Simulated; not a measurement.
# The cost of calculations on CH2MgNSi

CH2MgNSi (SMILES [MgH][N]=C=[SiH]) has 6 atoms, and is taken here as neutral and with spin multiplicity 2. A run at the CCSD(T)/def2-SVP level (74 basis functions) finished in 8.7 s, on 2 threads of an Intel Xeon at 2.7 GHz.

Neighbour distances include: Si–C 1.86 Å, Mg–N 1.93 Å, C–N 1.19 Å, Si–H 1.53 Å. Single points, run with an electronic-structure code. Settings: unrestricted. Hardware for each run: 2 threads of an Intel Xeon at 2.7 GHz.

| Method | Basis | Energy (hartree) | Correlation energy (hartree) | Wall time | Notes |
| --- | --- | --- | --- | --- | --- |
| MP2 | def2-TZVPP (164 functions) | −582.65555 | −0.63297 | 7.2 s | 8 frozen orbitals |
| CCSD(T) | def2-SVP (74 functions) | −582.18030 | −0.44001 | 8.7 s | 8 frozen orbitals |

No cost ratio is given, since the runs differ in settings.

The CCSD(T)/def2-SVP run was launched with `dft run input.yaml --threads 2 --pin off --max-ram 4350MiB --events-out events.jsonl --progress --plain --runs-dir runs`.

Each time is the wall time of a single run on a host shared with other jobs, which makes it rough. The program was a development build of December 2026, and later builds may differ in speed. Unless noted, its times include a search for a lower state from other starts. Results belong to these settings; their convergence is not shown here.
